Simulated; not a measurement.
How long does CCSD(T) take for CH3FO2W?

CH3FO2W (SMILES [CH3][W](=[O])(=[O])[F]) has 8 atoms, and is taken here as neutral and with spin multiplicity 1. A run at the CCSD(T)/def2-TZVPP level (222 basis functions) needed 1.7 min, on 4 threads of an Intel Xeon Platinum 8488C (Sapphire Rapids). Every run below took under five minutes.

Neighbour distances: W–F 1.86 Å, W–O 1.70 Å, W–C 2.10 Å, C–H 1.09 Å. Single points, computed with an electronic-structure code. Settings: core potential. Hardware for each run: 4 threads of an Intel Xeon Platinum 8488C (Sapphire Rapids).

Method     Basis                       Energy (hartree)  Correlation energy (hartree)  HOMO–LUMO gap (eV)  Dipole (D)  Wall time  Notes
LDA        def2-TZVPP (222 functions)  −355.44740        –                             4.35                –           0.85 s
BLYP-D4    def2-TZVPP (222 functions)  −357.58855        –                             4.37                –           1.4 s
B97M-V     def2-TZVPP (222 functions)  −357.53387        –                             4.96                –           4.7 s
r²SCAN-D4  def2-TZVPP (222 functions)  −357.52550        –                             4.85                2.97        2.6 s      also forces
HSE06-D4   def2-TZVPP (222 functions)  −357.28203        –                             6.02                –           1.9 s
LC-ωPBE    def2-TZVPP (222 functions)  −357.44718        –                             11.89               –           1.6 s
PBE0-D4    def2-TZVPP (222 functions)  −357.29554        –                             6.81                –           1.7 s
PBE-QIDH   def2-TZVPP (222 functions)  −357.15557        –                             –                   –           3.5 s      4 frozen orbitals
MP2        def2-QZVPP (399 functions)  −356.99434        −1.55345                      –                   –           11 s       4 frozen orbitals
RPA@PBE    def2-TZVPP (222 functions)  −357.38363        −2.04703                      –                   –           4.5 s      4 frozen orbitals
CCSD(T)    def2-TZVPP (222 functions)  −356.86567        −1.43930                      –                   –           1.7 min    4 frozen orbitals

With matching settings and hardware, PBE-QIDH/def2-TZVPP took about 2.6 times as long as BLYP-D4/def2-TZVPP, RPA@PBE/def2-TZVPP about 3.3 times and CCSD(T)/def2-TZVPP about 77 times. No ratio to BLYP-D4/def2-TZVPP is drawn for r²SCAN-D4/def2-TZVPP or MP2/def2-QZVPP, since the runs differ in settings.

The CCSD(T)/def2-TZVPP run was launched with:
    dft run in.yaml --threads 4 --pin off --events-out ev --progress --plain --max-ram 10444MiB

Each time is the wall time of a single run on a host shared with other jobs, which makes it rough. The program was a development build of December 2026, and later builds may differ in speed. Unless noted, its times include a search for a lower state from other starts. The results hold for the settings shown, and need not be converged.
